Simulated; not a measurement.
C2F: results and run times by method

C2F has 3 atoms, and is taken here with a charge of +1 and with spin multiplicity 5, which need not be its ground state. A run at the CCSDT(Q)/cc-pVTZ level (90 basis functions) needed 74 s, on one NVIDIA H100 GPU and 2 threads of an AMD EPYC 7R13 (Zen 3). Every run below took under five minutes.

Neighbour distances: C–F 1.29 Å, C–C 1.44 Å. Single points, run with an electronic-structure code. Settings: unrestricted.

Method    Basis                       Energy (hartree)  Correlation energy (hartree)  Wall time  Hardware                                            Notes
PBE       cc-pVTZ (90 functions)      −175.20271        –                             2.4 s      1 × NVIDIA H100 + 2 threads, AMD EPYC 7R13 (Zen 3)
revPBE    cc-pVTZ (90 functions)      −175.34952        –                             5.0 s      1 × NVIDIA H100 + 2 threads, AMD EPYC 7R13 (Zen 3)
r²SCAN    cc-pVTZ (90 functions)      −175.32302        –                             2.1 s      1 × NVIDIA H100 + 2 threads, AMD EPYC 7R13 (Zen 3)  also forces
HF        cc-pVTZ (90 functions)      −174.62888        –                             0.42 s     1 thread, AMD EPYC 7R13 (Zen 3)
B3LYP     cc-pVTZ (90 functions)      −175.38218        –                             2.8 s      1 × NVIDIA H100 + 2 threads, AMD EPYC 7R13 (Zen 3)
PBE0      cc-pVTZ (90 functions)      −175.20358        –                             2.1 s      1 × NVIDIA H100 + 2 threads, AMD EPYC 7R13 (Zen 3)  also forces
ωB97M-V   cc-pVTZ (90 functions)      −175.33543        –                             6.5 s      1 × NVIDIA H100 + 2 threads, AMD EPYC 7R13 (Zen 3)  also forces
B2PLYP    cc-pVTZ (90 functions)      −175.26789        –                             6.0 s      1 × NVIDIA H100 + 2 threads, AMD EPYC 7R13 (Zen 3)  3 frozen orbitals
RPA@PBE   cc-pVTZ (90 functions)      −175.28886        −0.70354                      6.0 s      1 × NVIDIA H100 + 2 threads, AMD EPYC 7R13 (Zen 3)  3 frozen orbitals
CCSD(T)   cc-pVTZ (90 functions)      −175.07398        −0.44509                      13 s       1 × NVIDIA H100 + 2 threads, AMD EPYC 7R13 (Zen 3)  3 frozen orbitals; also forces
CCSD(T)   def2-QZVPP (171 functions)  −175.11970        −0.47541                      22 s       4 threads, Arm Neoverse V1                          3 frozen orbitals
CCSDT(Q)  cc-pVTZ (90 functions)      −175.07614        −0.44725                      74 s       1 × NVIDIA H100 + 2 threads, AMD EPYC 7R13 (Zen 3)  3 frozen orbitals

No ratio to PBE/cc-pVTZ is drawn for the higher levels, because of different hardware or settings or searches for a lower state. CCSDT(Q)/cc-pVTZ lies 2.16 millihartree below CCSD(T)/cc-pVTZ.

The CCSDT(Q)/cc-pVTZ run was launched with:
    dft run in.yaml --threads 2 --pin off --events-out ev --progress --plain --max-ram 24576MiB --backend cuda --devices 0, --max-vram 18GiB

Each time is the wall time of a single run on a shared host, where other jobs can slow it. Other jobs may have used the GPU too. The program was a development build of December 2026, and later builds may differ in speed. Unless noted, its times include a search for a lower state from other starts. The results hold for the settings shown, and need not be converged.
